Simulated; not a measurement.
CH3Cl3FMoN: results and run times by method

CH3Cl3FMoN has 10 atoms, and is taken here with a charge of +1 and with spin multiplicity 2. A run at the CCSD(T)/def2-TZVPP level (317 basis functions) finished in 2.9 min, on one NVIDIA H100 GPU and 2 threads of an AMD EPYC 7R13 (Zen 3). Every run below took under five minutes.

Neighbour distances include: Mo–Cl 2.29 to 2.30 Å, Mo–F 1.86 Å, Mo–N 1.67 Å, C–N 1.41 Å. Single points, computed with an electronic-structure code. Settings: unrestricted; core potential. Each run used one NVIDIA H100 GPU and 2 threads of an AMD EPYC 7R13 (Zen 3).

Method     Basis                       Energy (hartree)  Correlation energy (hartree)  Wall time  Notes
PBE-D4     def2-TZVPP (317 functions)  −1642.58117       –                             21 s
r²SCAN-D4  def2-TZVPP (317 functions)  −1643.15479       –                             30 s
B3LYP-D4   def2-TZVPP (317 functions)  −1643.35650       –                             17 s
PBE0-D4    def2-TZVPP (317 functions)  −1642.60081       –                             21 s
ωB97M-V    def2-TZVPP (317 functions)  −1643.01335       –                             21 s
B2PLYP     def2-TZVPP (317 functions)  −1642.67295       –                             38 s       18 frozen orbitals
MP2        def2-QZVPP (552 functions)  −1641.31940       −1.85605                      64 s       18 frozen orbitals
CCSD(T)    def2-TZVPP (317 functions)  −1641.27321       −1.86441                      2.9 min    18 frozen orbitals

No ratio to PBE-D4/def2-TZVPP is drawn for the higher levels, because of different settings or searches for a lower state. ⟨S²⟩ of the unrestricted determinant reaches 1.64, against 0.75 for a pure spin state. The T1 diagnostic reaches 0.057, so coupled cluster is less dependable here than usual.

The CCSD(T)/def2-TZVPP run was launched with:
    dft run in.yaml --threads 2 --pin off --events-out ev --progress --plain --max-ram 32768MiB --backend cuda --devices 0, --max-vram 18GiB

Times are wall-clock times, each measured once on a shared host, where other jobs can slow it. Other jobs may have used the GPU too. The program was a development build of December 2026, and later builds may differ in speed. Unless noted, its times include a search for a lower state from other starts. Results belong to these settings; their convergence is not shown here.
